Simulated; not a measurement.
The cost of calculations on Rb2MgS2

The system is a crystal of composition Rb2MgS2. A relaxation of cell and atoms at the r²SCAN+rVV10 level (5 atoms, 8×8×8 k mesh) needed 4.4 min, on 2 threads of an Intel Xeon at 2.5 GHz (Skylake/Cascade Lake).

Starting cell: 5 atoms, space group Immm, edges of 7.729 Å, angles of 151.6°, 131.7° and 56.9°, 32.52 Å³ per atom. Relaxation of cell and atoms, computed with an electronic-structure code. Further output: fields on a grid. Settings: plane waves to 500 eV with PAW; an 8×8×8 k mesh; no spin polarisation. r²SCAN+rVV10 took 4.4 min on 2 threads of an Intel Xeon at 2.5 GHz (Skylake/Cascade Lake). Result: relaxed volume 32.69 Å³/atom, gap 1.43 eV.

Starting cell: 5 atoms, space group Immm, edges of 7.937 Å, angles of 146.5°, 138° and 54.8°, 36.71 Å³ per atom. Relaxation of cell and atoms, run with an electronic-structure code. Settings: plane waves to 420 eV with PAW; a 6×6×6 k mesh; no spin polarisation. PBEsol took 85 s on 2 threads of an Intel Xeon at 2.5 GHz (Skylake/Cascade Lake). Result: relaxed volume 32.52 Å³/atom, gap 1.26 eV.

The r²SCAN+rVV10 run was launched with:
    dft run input.yaml --threads 2 --pin off --max-ram 2211MiB --backend cpu --events-out ev --progress --plain --runs-dir out

Each time is the wall time of a single run on a host shared with other jobs, which makes it rough. The times of the program are those of a development build of December 2026. Gaps are read on the k mesh, which can miss the band edges. Results belong to these settings; their convergence is not shown here.
